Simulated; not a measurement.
What PBE and CCSD(T) cost for Si4O3

Si4O3 has 7 atoms, and is taken here as neutral and with spin multiplicity 1. A run at the CCSD(T)/def2-TZVP level (241 basis functions) needed 76 s, on 4 threads of an Intel Xeon Platinum 8488C (Sapphire Rapids), building on an earlier run. Every run below took under five minutes.

Neighbour distances: Si–Si 2.27 to 2.56 Å, Si–O 1.54 to 1.71 Å. Single points, computed with an electronic-structure code. Settings: def2-TZVP (241 functions); no search from other starts; started from an earlier run. Each run used 4 threads of an Intel Xeon Platinum 8488C (Sapphire Rapids).

Method     Energy (hartree)  Correlation energy (hartree)  HOMO–LUMO gap (eV)  Dipole (D)  Wall time  Notes
PBE-D4     −1383.08364       –                             1.25                3.19        2.0 s      also forces
r²SCAN-D4  −1383.65793       –                             1.42                –           3.0 s
B3LYP-D4   −1383.95952       –                             2.50                –           2.9 s
HSE06-D4   −1383.11520       –                             2.05                –           2.9 s
PBE0-D4    −1383.14945       –                             2.79                –           3.5 s
RPA@PBE    −1382.14762       −1.75704                      –                   –           4.0 s      23 frozen orbitals
CCSD(T)    −1381.69533       −1.19306                      –                   –           76 s       23 frozen orbitals

No ratio to PBE-D4 is drawn for the higher levels, since the runs differ in settings.

The CCSD(T) run was launched with:
    dft run in.yaml --threads 4 --pin off --events-out ev --progress --plain --max-ram 4787MiB

Times are wall-clock times, each measured once on a shared host, where other jobs can slow it. The program was a development build of December 2026, and later builds may differ in speed. Results belong to these settings; their convergence is not shown here.
